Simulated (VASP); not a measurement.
# The cost of calculations on K

The system is a periodic cell of composition K. A run at the r²SCAN level (1 atom, 1×1×1 k mesh) needed 22 min in VASP, with 1 MPI rank on an Intel Xeon.

Cell: 1 atom, edges of 15.000, 15.500 and 16.000 Å, angles of 90°. Single points with populations, computed with VASP 6.6.1. Settings: a 1×1×1 k mesh; spin-polarised; symmetry off.

| Method | Basis | Gap (eV) | Net moment (μB) | Wall time | Hardware |
| --- | --- | --- | --- | --- | --- |
| PBE | PAW (K_sv), 400 eV | 1.02 | 1.00 | 9.9 min | 1 MPI rank, Intel Xeon (Emerald Rapids) |
| r²SCAN | PAW (K_sv), 440 eV | 1.13 | 1.00 | 22 min | 1 MPI rank, Intel Xeon |

No cost ratio is given, since the runs differ in hardware and settings. The time of r²SCAN includes a first step with PBE, which took 7.0 min.

Each step of the r²SCAN run was launched with `mpirun -np 1 vasp_gam > vasp.out`.

Times are wall-clock times, each measured once on a host shared with other jobs, which makes it rough. Gaps lie between the cell's highest filled and lowest empty level on the k mesh. The results hold for the settings shown, and need not be converged.
